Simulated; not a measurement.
# What PBEsol and r²SCAN cost for Ge3As4

The system is a crystal of composition Ge3As4. A relaxation of cell and atoms at the r²SCAN+rVV10 level (7 atoms, 6×6×6 k mesh) took 55 s, on 4 threads of an Arm Neoverse V1. Every run below took under a minute.

Starting cell: 7 atoms, space group I4/mmm, edges of 6.388 Å, angles of 131.3°, 131.3° and 71.3°, 20.58 Å³ per atom. Relaxation of cell and atoms, run with an electronic-structure code. Settings: plane waves to 500 eV with PAW; a 6×6×6 k mesh; no spin polarisation. r²SCAN+rVV10 took 55 s on 4 threads of an Arm Neoverse V1. Result: relaxed volume 20.78 Å³/atom, no gap.

Starting cell: 7 atoms, space group I4/mmm, edges of 6.680 Å, angles of 131.6°, 131.6° and 70.8°, 23.30 Å³ per atom. Relaxation of cell and atoms, run with an electronic-structure code. Further output: fields on a grid. Settings: plane waves to 420 eV with PAW; a 6×6×6 k mesh; no spin polarisation. PBEsol took 31 s on 4 threads of an Arm Neoverse V1. Result: relaxed volume 20.58 Å³/atom, no gap.

The r²SCAN+rVV10 run was launched with `dft run input.yaml --threads 4 --pin off --max-ram 4608MiB --backend cpu --events-out ev --progress --plain --runs-dir out`.

Times are wall-clock times, each measured once on a host shared with other jobs, which makes it rough. The program was a development build of December 2026, and later builds may differ in speed. The results hold for the settings shown, and need not be converged.
